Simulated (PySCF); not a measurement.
# What mPW1PW91 and PBE0 cost for C2H11BOSSi

C2H11BOSSi (SMILES C[S+](C)[BH2-]O[SiH3]) has 17 atoms, and is taken here as neutral and with spin multiplicity 1. An NMR calculation at the PBE0/pcSseg-1 level (171 basis functions) finished in 63 s in PySCF, on 1 thread of an Intel Xeon at 2.5 GHz. Every run below took under five minutes.

Neighbour distances include: C–S 1.80 Å, Si–O 1.65 Å, B–S 2.01 Å, B–O 1.43 Å. NMR calculations, computed with PySCF 2.14.0 (with in-house routines). Settings: pcSseg-1 (171 functions); density fitting. Each one ran with 1 thread of an Intel Xeon at 2.5 GHz.

| Method | Mean C shielding (ppm) | Mean H shielding (ppm) | HOMO–LUMO gap (eV) | Wall time | Notes |
| --- | --- | --- | --- | --- | --- |
| PBE0 | 163.9 | 28.16 | 8.08 | 63 s | continuum solvent, water |
| mPW1PW91 | 162.7 | 28.26 | 7.74 | 61 s |  |

No ratio is drawn from the two times, since the runs differ in settings.

Times are wall-clock times, each measured once on a host shared with other jobs, which makes it rough. The results hold for the settings shown, and need not be converged.
